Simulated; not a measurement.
# What PBE and PBE0 cost for PS3

PS3 has 4 atoms, and is taken here with a charge of −1 and with spin multiplicity 3, which need not be its ground state. A run at the PBE0-D4/def2-TZVPD level (181 basis functions) needed 15 s, on 4 threads of an Arm Neoverse V1. Every run below took under a minute.

Neighbour distances: S–S 1.97 Å, P–S 1.92 to 2.36 Å. Single points, computed with an electronic-structure code. Settings: def2-TZVPD (181 functions); unrestricted; no search from other starts. Hardware for each run: 4 threads of an Arm Neoverse V1.

| Method | Energy (hartree) | Wall time | Notes |
| --- | --- | --- | --- |
| PBE-D4 | −1535.37087 | 7.0 s | started from an earlier run |
| r²SCAN-D4 | −1535.91378 | 17 s | started from an earlier run |
| PBE0-D4 | −1535.47717 | 15 s |  |

No ratio to PBE-D4 is drawn for r²SCAN-D4 or PBE0-D4, because of different settings or a start from an earlier run. The highest filled level lies above zero in at least one run, where the extra charge is then held only by the finite basis.

The PBE0-D4 run was launched with `dft run in.yaml --threads 4 --pin off --events-out ev --progress --plain --max-ram 3916MiB`.

Times are wall-clock times, each measured once on a host shared with other jobs, which makes it rough. The times of the program are those of a development build of December 2026. The results hold for the settings shown, and need not be converged.
